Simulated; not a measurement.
# The cost of calculations on C2H4Si

C2H4Si (SMILES [CH]1[CH-][SiH2]1) has 7 atoms, and is taken here with a charge of −1 and with spin multiplicity 2. A run at the r²SCAN-D4/def2-SVPD level (96 basis functions) finished in 6.6 s, on 2 threads of an AMD EPYC (Zen 3). Every run below took under ten seconds.

Neighbour distances: Si–C 1.85 Å, C–C 1.44 Å, Si–H 1.49 Å, C–H 1.11 Å. Single points, run with an electronic-structure code. Settings: unrestricted. Each run used 2 threads of an AMD EPYC (Zen 3).

| Method | Basis | Energy (hartree) | Wall time | Notes |
| --- | --- | --- | --- | --- |
| r²SCAN-D4 | def2-SVPD (96 functions) | −367.76981 | 6.6 s | no search from other starts |
| HF | STO-3G (23 functions) | −362.36474 | 0.67 s |  |

No ratio is drawn from the two times, since the runs differ in settings.

The r²SCAN-D4/def2-SVPD run was launched with `dft run input.yaml --threads 2 --pin off --max-ram 4350MiB --events-out events.jsonl --progress --plain --runs-dir runs`.

Times are wall-clock times, each measured once on a host shared with other jobs, which makes it rough. The program was a development build of December 2026, and later builds may differ in speed. Unless noted, its times include a search for a lower state from other starts. Results belong to these settings; their convergence is not shown here.
